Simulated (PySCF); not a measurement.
# Timings for C4H12AlO: BHandHLYP and ωB97X

C4H12AlO (SMILES C[C](C)(C)[AlH2-][OH]) has 18 atoms, and is taken here with a charge of −1 and with spin multiplicity 1. A run at the ωB97X-D3(BJ)/ma-def2-TZVP level (288 basis functions) finished in 25 s in PySCF, on 1 thread of an Arm Neoverse V1. Every run below took under a minute.

Neighbour distances include: Al–O 1.80 Å, Al–C 2.05 Å, C–C 1.52 Å, Al–H 1.64 to 1.66 Å. Single points, computed with PySCF 2.14.0 (with in-house routines). Settings: density fitting. Each run used 1 thread of an Arm Neoverse V1.

| Method | Basis | Energy (hartree) | HOMO–LUMO gap (eV) | Wall time |
| --- | --- | --- | --- | --- |
| BHandHLYP | aug-pcseg-1 (250 functions) | −477.19943 | 5.51 | 28 s |
| ωB97X-D3(BJ) | ma-def2-TZVP (288 functions) | −477.64307 | 7.71 | 25 s |

No cost ratio is given, since the runs differ in settings.

Each time is the wall time of a single run on a shared host, where other jobs can slow it. Results belong to these settings; their convergence is not shown here.
